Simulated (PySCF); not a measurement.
# How long does CAM-B3LYP take for C2BiN2O2?

C2BiN2O2 has 7 atoms, and is taken here with a charge of +1 and with spin multiplicity 1. A run at the CAM-B3LYP level (110 basis functions) took 7.1 s in PySCF, on 2 threads of an Arm Neoverse V1, building on an earlier run. Every run below took under ten seconds.

Neighbour distances: Bi–N 2.08 Å, C–O 1.17 Å, C–N 1.23 Å. Single points with forces, computed with PySCF 2.14.0. Settings: Bi def2-SVP with ECP60, N def2-SVP, C def2-SVP, O def2-SVP (110 functions); density fitting; started from an earlier run. Each one ran with 2 threads of an Arm Neoverse V1.

| Method | Energy (hartree) | HOMO–LUMO gap (eV) | Wall time |
| --- | --- | --- | --- |
| revPBE | −550.28984 | 2.06 | 5.4 s |
| r²SCAN | −550.20724 | 2.31 | 7.9 s |
| CAM-B3LYP | −550.10127 | 5.78 | 7.1 s |
| ωB97X | −550.21304 | 7.63 | 6.9 s |

No ratio to revPBE is drawn for r²SCAN, CAM-B3LYP or ωB97X, because of a start from an earlier run.

The CAM-B3LYP run was launched with `OMP_NUM_THREADS=2 python run.py`.

Each time is the wall time of a single run on a host shared with other jobs, which makes it rough. The results hold for the settings shown, and need not be converged.
